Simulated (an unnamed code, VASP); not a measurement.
Al48H2O71 at 2 levels of theory: results, times and hardware

The system is a supercell of composition Al48H2O71. A run at the HSE06 level (121 atoms, 1×1×1 shifted k mesh) finished in 21 s in the unnamed code, on one NVIDIA GB200 GPU and 8 threads of an Arm Neoverse V2.

Cell: 121 atoms, edges of 9.548, 9.548 and 13.014 Å, angles of 90°, 90° and 120°, 8.49 Å³ per atom. Single point with forces, populations and analysis of states, computed with the unnamed code. Settings: plane waves to 420 eV with PAW; a 1×1×1 shifted k mesh; no spin polarisation; symmetry off. HSE06 took 21 s on one NVIDIA GB200 GPU and 8 threads of an Arm Neoverse V2. Result: gap 6.05 eV, largest force 0.178 eV/Å.

The cell is the same as above. Single point with forces, stress and fields on a grid, computed with VASP 6.6.1. Settings: plane waves to 520 eV with PAW (Al, H, O); a 1×1×1 shifted k mesh; no spin polarisation; symmetry off. PBEsol result: gap 4.41 eV, pressure 1.0 GPa, largest force 0.022 eV/Å.

The HSE06 run was launched with:
    dft run in.yaml --threads 8 --pin off --max-ram 118750MiB --runs-dir r --events-out ev --progress --plain --backend cuda --devices 0, --max-vram 170GiB

Each time is the wall time of a single run on a shared host, where other jobs can slow it. Other jobs may have used the GPU too. The times of the unnamed code are those of a development build of December 2026. Gaps lie between the cell's highest filled and lowest empty level on the k mesh. The 1×1×1 mesh is coarse, and a denser one would cost more. Results belong to these settings; their convergence is not shown here.
